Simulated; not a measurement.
# The cost of calculations on Li9N3

Li9N3 has 12 atoms, and is taken here with a charge of +1 and with spin multiplicity 2. A run at the B2PLYP/def2-TZVP level (219 basis functions) took 29 s, on 4 threads of an Arm Neoverse V2, building on an earlier run. Every run below took under a minute.

Neighbour distances: N–N 1.13 Å, Li–N 1.86 to 2.10 Å, Li–Li 2.46 to 3.14 Å. Single points, computed with an electronic-structure code. Settings: def2-TZVP (219 functions); unrestricted; no search from other starts. Each run used 4 threads of an Arm Neoverse V2.
- PBE-D4 (started from an earlier run): 5.5 s; energy −231.58052 hartree
- PBE0-D4: 16 s; energy −231.59595 hartree
- B2PLYP (3 frozen orbitals; started from an earlier run): 29 s; energy −231.77527 hartree

No ratio to PBE-D4 is drawn for PBE0-D4 or B2PLYP, because of different settings or a start from an earlier run.

The B2PLYP run was launched with `dft run in.yaml --threads 4 --pin off --events-out ev --progress --plain --max-ram 4787MiB`.

Each time is the wall time of a single run on a host shared with other jobs, which makes it rough. The program was a development build of December 2026, and later builds may differ in speed. Results belong to these settings; their convergence is not shown here.
